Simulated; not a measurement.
# How long does CCSD(T) take for C4H6B2O?

C4H6B2O (SMILES BC1=CC=CB1O) has 13 atoms, and is taken here as neutral and with spin multiplicity 1. A run at the CCSD(T)/def2-SVP level (128 basis functions) took 9.9 s, on 2 threads of an Intel Xeon 6975P-C (Granite Rapids). Every run below took under a minute.

Neighbour distances include: B–O 1.34 Å, C–C 1.35 to 1.49 Å, B–C 1.53 to 1.60 Å, O–H 0.96 Å. Single points, computed with an electronic-structure code. Each one ran with 2 threads of an Intel Xeon 6975P-C (Granite Rapids).

| Method | Basis | Energy (hartree) | Correlation energy (hartree) | Wall time | Notes |
| --- | --- | --- | --- | --- | --- |
| MP2 | def2-TZVPP (301 functions) | −280.35665 | −1.04663 | 7.5 s | 7 frozen orbitals |
| CCSD(T) | def2-SVP (128 functions) | −279.93928 | −0.94301 | 9.9 s | 7 frozen orbitals |

No cost ratio is given, since the runs differ in settings.

Another geometry was used too. Neighbour distances include: B–O 1.32 Å, C–C 1.34 to 1.47 Å, B–C 1.53 to 1.60 Å, O–H 0.96 Å. Single point, computed with an electronic-structure code. Settings: def2-SVP (128 functions); no search from other starts. r²SCAN-D4 took 1.4 s on 2 threads of an Intel Xeon 6975P-C (Granite Rapids). Result: energy −280.57340 hartree, HOMO–LUMO gap 2.52 eV.

The CCSD(T)/def2-SVP run was launched with `dft run input.yaml --threads 2 --pin off --max-ram 5220MiB --events-out events.jsonl --progress --plain --runs-dir runs`.

Each time is the wall time of a single run on a shared host, where other jobs can slow it. The program was a development build of December 2026, and later builds may differ in speed. Unless noted, its times include a search for a lower state from other starts. The results hold for the settings shown, and need not be converged.
